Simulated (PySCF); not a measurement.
# C6H6F4: results and run times by method

C6H6F4 (SMILES CC#CC(C)(F)C(F)(F)F) has 16 atoms, and is taken here as neutral and with spin multiplicity 1. A TDDFT calculation at the PBE0/def2-SVPD level (260 basis functions) took 58 s in PySCF, on 1 thread of an Arm Neoverse V2. Every run below took under five minutes.

Neighbour distances: C–F 1.33 to 1.39 Å, C–C 1.20 to 1.55 Å, C–H 1.09 Å. TDDFT calculations with polarisability and fields on a grid, computed with PySCF 2.14.0 (with in-house routines). Settings: def2-SVPD (260 functions); density fitting. Hardware for each run: 1 thread of an Arm Neoverse V2.

| Method | Lowest singlet excitation (eV) | HOMO–LUMO gap (eV) | Wall time | Notes |
| --- | --- | --- | --- | --- |
| BLYP | 5.93 | 5.88 | 65 s | 6 singlets |
| PBE0 | 6.21 | 8.18 | 58 s | 6 singlets and 2 triplets |

No ratio is drawn from the two times, since the runs differ in settings.

Times are wall-clock times, each measured once on a shared host, where other jobs can slow it. The results hold for the settings shown, and need not be converged.
